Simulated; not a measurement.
# Timings for WTeSe: PBEsol, HSE06 and more

The system is a sheet of composition WTeSe. A run at the HSE06 level (3 atoms, 6×6×1 k mesh) finished in 34 s, on 2 threads of an Intel Xeon 6975P-C (Granite Rapids). Every run below took under a minute.

Cell: 3 atoms, edges of 3.344, 3.344 and 19.508 Å, angles of 90°, 90° and 120°. Single points with fields on a grid, computed with an electronic-structure code. Settings: plane waves to 420 eV with PAW (an earlier set); no spin polarisation. Each run used 2 threads of an Intel Xeon 6975P-C (Granite Rapids).

| Method | k mesh | Gap (eV) | Largest force (eV/Å) | Wall time | Notes |
| --- | --- | --- | --- | --- | --- |
| PBEsol | 12×12×1 | 1.49 | 0.078 | 5.8 s | also forces |
| HSE06 | 6×6×1 | 1.97 | – | 34 s |  |
| PBE0 | 6×6×1 | 2.64 | – | 27 s |  |

No ratio to PBEsol is drawn for HSE06 or PBE0, since the runs differ in settings.

The HSE06 run was launched with `dft run input.yaml --threads 2 --pin off --max-ram 5120MiB --backend cpu --events-out ev --progress --plain --runs-dir out`.

Each time is the wall time of a single run on a shared host, where other jobs can slow it. The times of the program are those of a development build of December 2026. Gaps are read on the k mesh, which can miss the band edges. Results belong to these settings; their convergence is not shown here.
